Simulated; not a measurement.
# The cost of calculations on SnH6O2

SnH6O2 has 9 atoms, and is taken here as neutral and with spin multiplicity 1. A geometry optimisation at the PBE0-D4/def2-SVP level (84 basis functions) took 39 s, on 2 threads of an Arm Neoverse V1.

Neighbour distances at the start: Sn–O 1.98 Å, Sn–H 1.71 to 1.74 Å, O–H 0.97 to 0.98 Å. No bond of normal length joins SnH4O and H2O, which come within 1.87 Å. Geometry optimisation, run with an electronic-structure code. Settings: def2-SVP (84 functions); core potential. PBE0-D4 took 39 s on 2 threads of an Arm Neoverse V1. Result: energy −368.05279 hartree, dipole 4.48 D.

Neighbour distances at the start: Sn–O 2.01 Å, Sn–H 1.73 to 1.74 Å, O–H 0.98 to 0.99 Å. No bond of normal length joins SnH4O and H2O, which come within 1.87 Å. Geometry optimisation, computed with an electronic-structure code. Settings: def2-SVP (84 functions); core potential. PBE took 26 s on 2 threads of an Arm Neoverse V2. Result: energy −368.03810 hartree, dipole 1.19 D.

The PBE0-D4 run was launched with `dft run input.yaml --threads 2 --pin off --max-ram 3072MiB --backend cpu --events-out ev --progress --plain --runs-dir out`.

Times are wall-clock times, each measured once on a shared host, where other jobs can slow it. The program was a development build of December 2026, and later builds may differ in speed. Unless noted, its times include a search for a lower state from other starts. Results belong to these settings; their convergence is not shown here.
